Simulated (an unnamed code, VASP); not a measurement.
# Li5AuO4: results and run times by method

The system is a crystal of composition Li5AuO4. A relaxation of cell and atoms at the r²SCAN+rVV10 level (10 atoms, 6×6×6 k mesh) finished in 49 s in the unnamed code, on 4 threads of an Arm Neoverse V1.

Starting cell: 10 atoms, space group C2/m, edges of 5.257, 5.257 and 4.698 Å, angles of 95.7°, 95.7° and 126.9°, 10.12 Å³ per atom. Relaxation of cell and atoms, run with the unnamed code. Settings: plane waves to 500 eV with PAW; a 6×6×6 k mesh; no spin polarisation. r²SCAN+rVV10 took 49 s on 4 threads of an Arm Neoverse V1. Result: relaxed volume 10.03 Å³/atom, gap 2.44 eV.

The cell is the same as at the start above. Single point with forces and stress, run with VASP 6.6.1. Settings: plane waves to 750 eV with PAW (Au, Li_sv, O); a 6×6×6 k mesh; no spin polarisation; PBEsol. Result: gap 2.02 eV, pressure 0.2 GPa, largest force 0.033 eV/Å.

The r²SCAN+rVV10 run was launched with `dft run input.yaml --threads 4 --pin off --max-ram 4608MiB --backend cpu --events-out ev --progress --plain --runs-dir out`.

Each time is the wall time of a single run on a host shared with other jobs, which makes it rough. The times of the unnamed code are those of a development build of December 2026. Gaps are read on the k mesh, which can miss the band edges. The results hold for the settings shown, and need not be converged.
